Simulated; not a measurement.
# BaCaI4 at 6 levels of theory: results, times and hardware

The system is a crystal of composition BaCaI4. A run at the HSE06 level (6 atoms, 2×4×2 k mesh) took 3.6 min, on 4 threads of an Arm Neoverse N1. Every run below took under ten minutes.

Cell: 6 atoms, space group P2/m, edges of 6.913, 4.720 and 8.379 Å, angles of 90°, 91.1° and 90°, 45.56 Å³ per atom. Single points with forces, stress and bands on a path, computed with an electronic-structure code. Settings: no spin polarisation. Each one ran with 4 threads of an Arm Neoverse N1.
- PBE (plane waves to 420 eV with PAW; 4×6×4 mesh): 30 s; gap 3.25 eV, pressure 0.8 GPa, largest force 0.026 eV/Å
- r²SCAN (plane waves to 500 eV with PAW; 4×6×4 mesh): 43 s; gap 3.66 eV, pressure 0.6 GPa, largest force 0.010 eV/Å
- HF (plane waves to 420 eV with PAW; 2×4×2 mesh; also fields on a grid): 4.8 min; gap 10.05 eV, pressure 3.5 GPa, largest force 0.243 eV/Å
- HSE06 (plane waves to 420 eV with PAW; 2×4×2 mesh): 3.6 min; gap 4.21 eV, pressure 0.6 GPa, largest force 0.070 eV/Å
- PBE0 (plane waves to 420 eV with PAW; 2×4×2 mesh): 3.6 min; gap 4.91 eV, pressure 0.6 GPa, largest force 0.069 eV/Å

No ratio to PBE is drawn for r²SCAN, HSE06 or PBE0, since the runs differ in settings.

Starting cell: 6 atoms, space group P2/m, edges of 7.040, 4.703 and 8.303 Å, angles of 90°, 90.9° and 90°, 45.81 Å³ per atom. Relaxation of cell and atoms, run with an electronic-structure code. Further output: fields on a grid. Settings: plane waves to 500 eV with PAW; a 4×6×4 k mesh; no spin polarisation. r²SCAN+rVV10 took 6.0 min on 2 threads of an Arm Neoverse V1. Result: relaxed volume 45.58 Å³/atom, gap 3.61 eV.

The HSE06 run was launched with `dft run input.yaml --threads 4 --pin off --max-ram 5529MiB --backend cpu --events-out ev --progress --plain --runs-dir out`.

Each time is the wall time of a single run on a host shared with other jobs, which makes it rough. The program was a development build of December 2026, and later builds may differ in speed. Gaps are read on the k mesh, which can miss the band edges. Results belong to these settings; their convergence is not shown here.
